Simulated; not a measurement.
# What PBE and r²SCAN cost for VW3

The system is a crystal of composition VW3. A relaxation of cell and atoms at the r²SCAN level (4 atoms, 14×14×14 k mesh) took 2.1 min, on 1 thread of an Arm Neoverse V1. Every run below took under five minutes.

Starting cell: 4 atoms, space group Fm-3m, edges of 4.420 Å, angles of 60°, 15.26 Å³ per atom. Relaxations of cell and atoms, run with an electronic-structure code. Settings: a 14×14×14 k mesh; no spin polarisation. Hardware for each run: 1 thread of an Arm Neoverse V1.

| Method | Basis | Relaxed volume (Å³/atom) | Gap (eV) | Wall time |
| --- | --- | --- | --- | --- |
| PBE-D3(BJ) | PAW, 420 eV | 15.03 | none | 56 s |
| r²SCAN | PAW, 500 eV | 15.22 | none | 2.1 min |

No ratio is drawn from the two times, since the runs differ in settings.

The r²SCAN run was launched with `dft run input.yaml --threads 1 --pin off --max-ram 2560MiB --backend cpu --events-out ev --progress --plain --runs-dir out`.

Times are wall-clock times, each measured once on a host shared with other jobs, which makes it rough. The program was a development build of December 2026, and later builds may differ in speed. Results belong to these settings; their convergence is not shown here.
